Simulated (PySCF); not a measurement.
# The cost of calculations on PbNH3Cl3

PbNH3Cl3 has 8 atoms, and is taken here with a charge of +1 and with spin multiplicity 1. A run at the ωB97X level (109 basis functions) needed 15 s in PySCF, on 2 threads of an Intel Xeon Platinum 8259CL (Cascade Lake), building on an earlier run. Every run below took under a minute.

Neighbour distances: Pb–Cl 2.38 Å, Pb–N 2.35 Å, N–H 1.03 Å. Single points with forces, computed with PySCF 2.14.0. Settings: Pb def2-SVP with ECP60, Cl def2-SVP, N def2-SVP, H def2-SVP (109 functions); density fitting; started from an earlier run. Each run used 2 threads of an Intel Xeon Platinum 8259CL (Cascade Lake).

| Method | Energy (hartree) | HOMO–LUMO gap (eV) | Wall time |
| --- | --- | --- | --- |
| HF | −1625.87900 | 11.34 | 4.3 s |
| ωB97X | −1629.38525 | 8.92 | 15 s |

No ratio is drawn from the two times, because of a start from an earlier run.

The ωB97X run was launched with `OMP_NUM_THREADS=2 python run.py`.

Each time is the wall time of a single run on a host shared with other jobs, which makes it rough. Results belong to these settings; their convergence is not shown here.
